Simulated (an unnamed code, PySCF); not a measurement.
# The cost of calculations on C2H5B

C2H5B (SMILES [BH+][CH]C) has 8 atoms, and is taken here with a charge of +1 and with spin multiplicity 2. A run at the CCSD(T)/def2-SVP level (67 basis functions) took 10 s in the unnamed code, on 1 thread of an Intel Xeon at 2.5 GHz (Skylake/Cascade Lake).

Neighbour distances: C–C 1.47 Å, B–C 1.46 Å, C–H 1.10 to 1.11 Å, B–H 1.19 Å. Single points, computed with the unnamed code. Settings: unrestricted. Hardware for each run: 1 thread of an Intel Xeon at 2.5 GHz (Skylake/Cascade Lake).
- PBE0 (def2-TZVPD, 156 functions; also forces): 13 s; energy −103.57971 hartree
- MP2 (def2-TZVPP, 163 functions; 3 frozen orbitals): 7.8 s; energy −103.40958 hartree, correlation energy −0.37947 hartree
- CCSD(T) (def2-SVP, 67 functions; 3 frozen orbitals): 10 s; energy −103.27938 hartree, correlation energy −0.36496 hartree

No ratio to PBE0/def2-TZVPD is drawn for MP2/def2-TZVPP or CCSD(T)/def2-SVP, since the runs differ in settings.

Another geometry was used too. Neighbour distances: C–C 1.45 Å, B–C 1.43 Å, C–H 1.09 to 1.10 Å, B–H 1.15 Å. Single points, run with PySCF 2.14.0 (with in-house routines). Settings: unrestricted; density fitting. Hardware for each run: 1 thread of an AMD EPYC.
- M06-L (aug-pcseg-1, 114 functions): energy −103.65057 hartree
- ωB97X-D3(BJ) (def2-TZVP, 123 functions): energy −103.77817 hartree

The CCSD(T)/def2-SVP run was launched with `dft run input.yaml --threads 1 --pin off --max-ram 2610MiB --events-out events.jsonl --progress --plain --runs-dir runs`.

Each time is the wall time of a single run on a shared host, where other jobs can slow it. The unnamed code was a development build of December 2026, and later builds may differ in speed. Unless noted, its times include a search for a lower state from other starts. The results hold for the settings shown, and need not be converged.
